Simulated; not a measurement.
# What HF and r²SCAN cost for C2H4AlO

C2H4AlO (SMILES C=[C]1[O][AlH2-]1) has 8 atoms, and is taken here with a charge of −1 and with spin multiplicity 1. A run at the r²SCAN-D4/def2-SVPD level (119 basis functions) needed 3.6 s, on 2 threads of an Intel Xeon at 2.5 GHz (Skylake/Cascade Lake). Every run below took under ten seconds.

Neighbour distances include: Al–O 1.74 Å, Al–C 1.93 Å, C–O 1.46 Å, C–C 1.33 Å. Single points, computed with an electronic-structure code. Each one ran with 2 threads of an Intel Xeon at 2.5 GHz (Skylake/Cascade Lake).
- r²SCAN-D4 (def2-SVPD, 119 functions; no search from other starts): 3.6 s; energy −395.99324 hartree
- HF (STO-3G, 28 functions): 0.49 s; energy −389.80588 hartree

No ratio is drawn from the two times, since the runs differ in settings.

The r²SCAN-D4/def2-SVPD run was launched with `dft run input.yaml --threads 2 --pin off --max-ram 4350MiB --events-out events.jsonl --progress --plain --runs-dir runs`.

Times are wall-clock times, each measured once on a host shared with other jobs, which makes it rough. The times of the program are those of a development build of December 2026. Unless noted, its times include a search for a lower state from other starts. Results belong to these settings; their convergence is not shown here.
